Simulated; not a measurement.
# What PBE and RPA@PBE cost for C2Cr2

C2Cr2 has 4 atoms, and is taken here as neutral and with spin multiplicity 5, which need not be its ground state. A run at the RPA@PBE/def2-TZVP level (152 basis functions) took 1.9 s, on 4 threads of an AMD EPYC 9R45 (Zen 5), building on an earlier run. Every run below took under a minute.

Neighbour distances: Cr–Cr 1.85 Å, Cr–C 2.08 Å, C–C 1.32 Å. Single points, computed with an electronic-structure code. Settings: def2-TZVP (152 functions); unrestricted; no search from other starts; started from an earlier run. Hardware for each run: 4 threads of an AMD EPYC 9R45 (Zen 5).

| Method | Energy (hartree) | Correlation energy (hartree) | Wall time | Notes |
| --- | --- | --- | --- | --- |
| LDA | −2159.83383 | – | 0.75 s |  |
| PBE-D4 | −2164.45505 | – | 1.3 s |  |
| r²SCAN-D4 | −2164.86580 | – | 6.0 s |  |
| HF | −2162.02124 | – | 3.9 s |  |
| CAM-B3LYP-D4 | −2164.95540 | – | 4.7 s |  |
| PBE0-D4 | −2164.39731 | – | 4.1 s |  |
| ωB97M-V | −2164.74208 | – | 15 s |  |
| RPA@PBE | −2163.66772 | −1.99201 | 1.9 s | 12 frozen orbitals |

No ratio to PBE-D4 is drawn for the higher levels, because of a start from an earlier run. ⟨S²⟩ of the unrestricted determinant reaches 8.53, against 6.00 for a pure spin state.

The RPA@PBE run was launched with `dft run in.yaml --threads 4 --pin off --events-out ev --progress --plain --max-ram 3916MiB`.

Times are wall-clock times, each measured once on a host shared with other jobs, which makes it rough. The times of the program are those of a development build of December 2026. Results belong to these settings; their convergence is not shown here.
